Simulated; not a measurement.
# What PBE and RPA@PBE cost for Sr2O3

Sr2O3 has 5 atoms, and is taken here as neutral and with spin multiplicity 3, which need not be its ground state. A run at the RPA@PBE/def2-TZVP level (159 basis functions) needed 5.5 s, on 4 threads of an Arm Neoverse V2, building on an earlier run. Every run below took under a minute.

Neighbour distances: Sr–Sr 3.59 Å, Sr–O 2.15 to 2.54 Å, O–O 1.32 Å. Single points, run with an electronic-structure code. Settings: def2-TZVP (159 functions); unrestricted; no search from other starts; core potential; started from an earlier run. Hardware for each run: 4 threads of an Arm Neoverse V2.

| Method | Energy (hartree) | Correlation energy (hartree) | Wall time | Notes |
| --- | --- | --- | --- | --- |
| LDA | −285.42812 | – | 1.4 s |  |
| PBE-D4 | −286.99744 | – | 3.1 s |  |
| r²SCAN-D4 | −287.13385 | – | 7.0 s |  |
| HF | −285.37790 | – | 4.5 s |  |
| HSE06-D4 | −286.93958 | – | 7.5 s |  |
| PBE0-D4 | −286.95034 | – | 8.0 s |  |
| PBE-QIDH | −286.79163 | – | 10 s | 3 frozen orbitals |
| MP2 | −286.42501 | −1.04709 | 3.1 s | 3 frozen orbitals |
| RPA@PBE | −286.88540 | −1.59498 | 5.5 s | 3 frozen orbitals |

No ratio to PBE-D4 is drawn for the higher levels, because of a start from an earlier run.

The RPA@PBE run was launched with `dft run in.yaml --threads 4 --pin off --events-out ev --progress --plain --max-ram 3916MiB`.

Each time is the wall time of a single run on a shared host, where other jobs can slow it. The times of the program are those of a development build of December 2026. The results hold for the settings shown, and need not be converged.
